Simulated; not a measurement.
What LDA and CCSD(T) cost for SnSi3ClF9

SnSi3ClF9 (SMILES F[Si](F)(F)[Sn]([Cl])([Si](F)(F)F)[Si](F)(F)F) has 14 atoms, and is taken here as neutral and with spin multiplicity 1. A run at the CCSD(T)/def2-TZVPP level (497 basis functions) finished in 64 s, on one NVIDIA H100 GPU and 11 threads of an AMD EPYC 7R13 (Zen 3).

Neighbour distances: Sn–Cl 2.33 Å, Sn–Si 2.56 Å, Si–F 1.57 to 1.58 Å. Single points, computed with an electronic-structure code. Settings: core potential. Each run used one NVIDIA H100 GPU and 11 threads of an AMD EPYC 7R13 (Zen 3).

Method        Basis                       Energy (hartree)  Correlation energy (hartree)  HOMO–LUMO gap (eV)  Dipole (D)  Wall time  Notes
LDA           def2-TZVPP (497 functions)  −2431.79897       –                             4.35                –           2.0 s
revPBE-D4     def2-TZVPP (497 functions)  −2442.20934       –                             4.55                –           1.8 s
B97M-V        def2-TZVPP (497 functions)  −2442.06723       –                             5.00                –           2.5 s
r²SCAN-D4     def2-TZVPP (497 functions)  −2442.35919       –                             4.92                0.93        2.3 s      also forces
CAM-B3LYP-D4  def2-TZVPP (497 functions)  −2442.58591       –                             8.80                –           2.3 s
HSE06-D4      def2-TZVPP (497 functions)  −2441.32193       –                             5.74                –           2.0 s
PBE0-D4       def2-TZVPP (497 functions)  −2441.38593       –                             6.50                –           1.9 s
B2PLYP        def2-TZVPP (497 functions)  −2441.58631       –                             –                   –           2.9 s      33 frozen orbitals
MP2           def2-QZVPP (875 functions)  −2439.40729       −3.53878                      –                   –           4.7 s      33 frozen orbitals
RPA@PBE       def2-TZVPP (497 functions)  −2440.11982       −4.53938                      –                   –           3.1 s      33 frozen orbitals
CCSD(T)       def2-TZVPP (497 functions)  −2438.94545       −3.16432                      –                   –           64 s       33 frozen orbitals

No ratio to LDA/def2-TZVPP is drawn for the higher levels, because of different settings or a GPU on a shared host.

The CCSD(T)/def2-TZVPP run was launched with:
    dft run in.yaml --threads 11 --pin off --events-out ev --progress --plain --max-ram 120832MiB --backend cuda --devices 0, --max-vram 75GiB

Times are wall-clock times, each measured once on a shared host, where other jobs can slow it. The program was a development build of December 2026, and later builds may differ in speed. Unless noted, its times include a search for a lower state from other starts. The results hold for the settings shown, and need not be converged.
